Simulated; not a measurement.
How long does RPA@PBE take for Cu6O?

Cu6O has 7 atoms, and is taken here as neutral and with spin multiplicity 1. A run at the RPA@PBE/def2-TZVP level (301 basis functions) took 24 s, on 4 threads of an Arm Neoverse V2, building on an earlier run. Every run below took under a minute.

Neighbour distances: Cu–Cu 2.29 to 2.51 Å, Cu–O 1.86 to 1.94 Å. Single points, run with an electronic-structure code. Settings: no search from other starts. Each run used 4 threads of an Arm Neoverse V2.

Method     Basis                      Energy (hartree)  Correlation energy (hartree)  HOMO–LUMO gap (eV)  Dipole (D)  Wall time  Notes
PBE-D4     def2-TZVP (301 functions)  −9917.06288       –                             1.19                2.38        9.0 s      started from an earlier run; also forces
r²SCAN-D4  def2-TZVP (301 functions)  −9918.45663       –                             1.32                –           16 s       started from an earlier run
HF         6-31G (171 functions)      −9906.63954       –                             6.33                –           4.8 s
B3LYP-D4   def2-TZVP (301 functions)  −9918.83810       –                             2.63                –           17 s       started from an earlier run
HSE06-D4   def2-TZVP (301 functions)  −9916.96158       –                             2.22                –           19 s       started from an earlier run
PBE0-D4    def2-TZVP (301 functions)  −9916.98205       –                             2.97                –           19 s       started from an earlier run
B2PLYP     def2-TZVP (301 functions)  −9916.67118       –                             –                   –           27 s       55 frozen orbitals; started from an earlier run
RPA@PBE    def2-TZVP (301 functions)  −9911.81518       −3.70161                      –                   –           24 s       55 frozen orbitals; started from an earlier run

No ratio to PBE-D4/def2-TZVP is drawn for the higher levels, since the runs differ in settings.

The RPA@PBE/def2-TZVP run was launched with:
    dft run in.yaml --threads 4 --pin off --events-out ev --progress --plain --max-ram 4787MiB

Times are wall-clock times, each measured once on a host shared with other jobs, which makes it rough. The program was a development build of December 2026, and later builds may differ in speed. Results belong to these settings; their convergence is not shown here.
